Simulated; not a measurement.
Timings for CHAlO: PBE, CCSDT(Q) and more

CHAlO has 4 atoms, and is taken here with a charge of +1 and with spin multiplicity 4, which need not be its ground state. A run at the CCSDT(Q)/cc-pVTZ level (108 basis functions) finished in 39 s, on one NVIDIA H100 GPU and 2 threads of an AMD EPYC 7R13 (Zen 3).

Neighbour distances: Al–C 1.93 Å, C–O 1.15 Å, Al–H 1.58 Å. Single points, run with an electronic-structure code.

Method          Basis                       Energy (hartree)  Correlation energy (hartree)  Wall time  Hardware                                            Notes
PBE             cc-pVTZ (108 functions)     −355.63077        –                             2.0 s      1 × NVIDIA H100 + 2 threads, AMD EPYC 7R13 (Zen 3)  unrestricted
r²SCAN          cc-pVTZ (108 functions)     −355.80933        –                             1.8 s      1 × NVIDIA H100 + 2 threads, AMD EPYC 7R13 (Zen 3)  unrestricted
HF              cc-pVTZ (108 functions)     −354.82074        –                             6.5 s      1 thread, AMD EPYC 7R13 (Zen 3)                     unrestricted
B3LYP           cc-pVTZ (108 functions)     −355.90109        –                             1.4 s      1 × NVIDIA H100 + 2 threads, AMD EPYC 7R13 (Zen 3)  unrestricted
PBE0            cc-pVTZ (108 functions)     −355.64344        –                             1.5 s      1 × NVIDIA H100 + 2 threads, AMD EPYC 7R13 (Zen 3)  unrestricted
ωB97M-V         cc-pVTZ (108 functions)     −355.82275        –                             3.1 s      1 × NVIDIA H100 + 2 threads, AMD EPYC 7R13 (Zen 3)  unrestricted
B2PLYP          cc-pVTZ (108 functions)     −355.68903        –                             1.9 s      1 × NVIDIA H100 + 2 threads, AMD EPYC 7R13 (Zen 3)  7 frozen orbitals; unrestricted
MP2             def2-SVP (51 functions)     −354.93075        −0.33582                      6.0 s      1 thread, Arm Neoverse V1                           no frozen orbitals; restricted open-shell
RPA@PBE         cc-pVTZ (108 functions)     −355.43556        −0.66538                      2.7 s      1 × NVIDIA H100 + 2 threads, AMD EPYC 7R13 (Zen 3)  7 frozen orbitals; unrestricted
SC-NEVPT2(3,5)  6-31G (33 functions)        −354.89959        –                             4.9 s      1 thread, Arm Neoverse V1                           frozen core; restricted open-shell
CCSD(T)         cc-pVTZ (108 functions)     −355.23846        −0.41771                      7.0 s      1 × NVIDIA H100 + 2 threads, AMD EPYC 7R13 (Zen 3)  7 frozen orbitals; unrestricted
CCSD(T)         def2-QZVPP (214 functions)  −355.27710        −0.44170                      81 s       4 threads, Arm Neoverse V2                          7 frozen orbitals; unrestricted
CCSDT(Q)        cc-pVTZ (108 functions)     −355.24127        −0.42053                      39 s       1 × NVIDIA H100 + 2 threads, AMD EPYC 7R13 (Zen 3)  7 frozen orbitals; unrestricted

No ratio to PBE/cc-pVTZ is drawn for the higher levels, because of different hardware or settings or searches for a lower state. CCSDT(Q)/cc-pVTZ lies 2.81 millihartree below CCSD(T)/cc-pVTZ.

The CCSDT(Q)/cc-pVTZ run was launched with:
    dft run in.yaml --threads 2 --pin off --events-out ev --progress --plain --max-ram 15360MiB --backend cuda --devices 0, --max-vram 18GiB

Each time is the wall time of a single run on a host shared with other jobs, which makes it rough. Other jobs may have used the GPU too. The program was a development build of December 2026, and later builds may differ in speed. Unless noted, its times include a search for a lower state from other starts. The results hold for the settings shown, and need not be converged.
